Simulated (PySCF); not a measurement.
# How long does PBE0 take for C6H12O?

C6H12O (SMILES CCC(C=O)CC) has 19 atoms, and is taken here as neutral and with spin multiplicity 1. A TDDFT calculation at the PBE0/def2-SVPD level (239 basis functions) needed 65 s in PySCF, on 1 thread of an Intel Xeon Platinum 8175M (Skylake). Every run below took under five minutes.

Neighbour distances: C–O 1.20 Å, C–C 1.50 to 1.53 Å, C–H 1.09 to 1.11 Å. TDDFT calculations with polarisability, computed with PySCF 2.14.0 (with in-house routines). Settings: def2-SVPD (239 functions); density fitting. Each one ran with 1 thread of an Intel Xeon Platinum 8175M (Skylake).
- PBE0 (6 singlets and 2 triplets): 65 s; lowest singlet excitation 4.24 eV, HOMO–LUMO gap 6.59 eV
- mPW1PW91 (1 singlet and 5 triplets; also fields on a grid): 79 s; lowest singlet excitation 4.26 eV, HOMO–LUMO gap 6.62 eV

No ratio is drawn from the two times, since the runs differ in settings.

Each time is the wall time of a single run on a host shared with other jobs, which makes it rough. The results hold for the settings shown, and need not be converged.
